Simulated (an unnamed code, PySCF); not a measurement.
# C5H6N4: results and run times by method

C5H6N4 (SMILES CCn1ncc(C#N)n1) has 15 atoms, and is taken here as neutral and with spin multiplicity 1.

Neighbour distances: N–N 1.30 to 1.31 Å, C–N 1.15 to 1.44 Å, C–C 1.40 to 1.53 Å, C–H 1.07 to 1.09 Å. Single points, run with the unnamed code. Each one ran with 4 threads of an Arm Neoverse V2.
- r²SCAN-D4 (def2-SVP, 156 functions; no search from other starts): 2.1 s; energy −412.56607 hartree
- HF (STO-3G, 51 functions): 0.20 s; energy −405.43040 hartree

No cost ratio is given, since the runs differ in settings.

Another geometry was used too. Neighbour distances: N–N 1.30 to 1.31 Å, C–N 1.15 to 1.43 Å, C–C 1.40 to 1.53 Å, C–H 1.07 to 1.09 Å. NMR calculation with field gradients, computed with PySCF 2.14.0 (with in-house routines). Settings: pcSseg-1 (183 functions); density fitting; PBE0 on 1 thread of an Arm Neoverse V1. Result: mean C shielding 94.4 ppm, mean H shielding 28.10 ppm, HOMO–LUMO gap 6.93 eV.

The r²SCAN-D4/def2-SVP run was launched with `dft run input.yaml --threads 4 --pin off --max-ram 7830MiB --events-out events.jsonl --progress --plain --runs-dir runs`.

Each time is the wall time of a single run on a shared host, where other jobs can slow it. The unnamed code was a development build of December 2026, and later builds may differ in speed. Unless noted, its times include a search for a lower state from other starts. Results belong to these settings; their convergence is not shown here.
